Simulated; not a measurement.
# H6TeO6 at 2 levels of theory: results, times and hardware

The system is a periodic cell of composition H6TeO6. A run at the r²SCAN level (13 atoms, 5×4×5 k mesh) finished in 78 s, on 1 thread of an Arm Neoverse V2.

Cell: 13 atoms, space group P1, edges of 5.455, 5.530 and 5.727 Å, angles of 116.2°, 116.4° and 91.2°, 10.29 Å³ per atom. Single points with forces, stress, populations and field gradients, computed with an electronic-structure code. Settings: a 5×4×5 k mesh; no spin polarisation. Hardware for each run: 1 thread of an Arm Neoverse V2.

| Method | Basis | Gap (eV) | Pressure (GPa) | Largest force (eV/Å) | Wall time | Notes |
| --- | --- | --- | --- | --- | --- | --- |
| PBE | PAW, 420 eV | 2.28 | 0.0 | 0.371 | 35 s |  |
| r²SCAN | PAW, 500 eV | 2.88 | −4.6 | 0.836 | 78 s | also fields on a grid |

No ratio is drawn from the two times, since the runs differ in settings.

The r²SCAN run was launched with `dft run input.yaml --threads 1 --pin off --max-ram 2560MiB --backend cpu --events-out ev --progress --plain --runs-dir out`.

Each time is the wall time of a single run on a shared host, where other jobs can slow it. The times of the program are those of a development build of December 2026. Gaps are read on the k mesh, which can miss the band edges. The results hold for the settings shown, and need not be converged.
